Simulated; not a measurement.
# What PBE and r²SCAN cost for Ta2Se

The system is a crystal of composition Ta2Se. A relaxation of cell and atoms at the r²SCAN level (3 atoms, 14×14×14 k mesh) took 1.8 min, on 1 thread of an Arm Neoverse V1. Every run below took under five minutes.

Starting cell: 3 atoms, space group Fm-3m, edges of 4.281 Å, angles of 60°, 18.49 Å³ per atom. Relaxation of cell and atoms, run with an electronic-structure code. Settings: plane waves to 500 eV with PAW; a 14×14×14 k mesh; no spin polarisation. r²SCAN took 1.8 min on 1 thread of an Arm Neoverse V1. Result: relaxed volume 18.94 Å³/atom, no gap.

Starting cell: 3 atoms, space group Fm-3m, edges of 4.494 Å, angles of 60°, 21.39 Å³ per atom. Relaxation of cell and atoms, run with an electronic-structure code. Settings: plane waves to 420 eV with PAW; a 5×5×5 k mesh; no spin polarisation. PBE took 11 s on 1 thread of an Arm Neoverse N1. Result: relaxed volume 19.26 Å³/atom, no gap.

The r²SCAN run was launched with `dft run input.yaml --threads 1 --pin off --max-ram 2560MiB --backend cpu --events-out ev --progress --plain --runs-dir out`.

Each time is the wall time of a single run on a host shared with other jobs, which makes it rough. The program was a development build of December 2026, and later builds may differ in speed. Results belong to these settings; their convergence is not shown here.
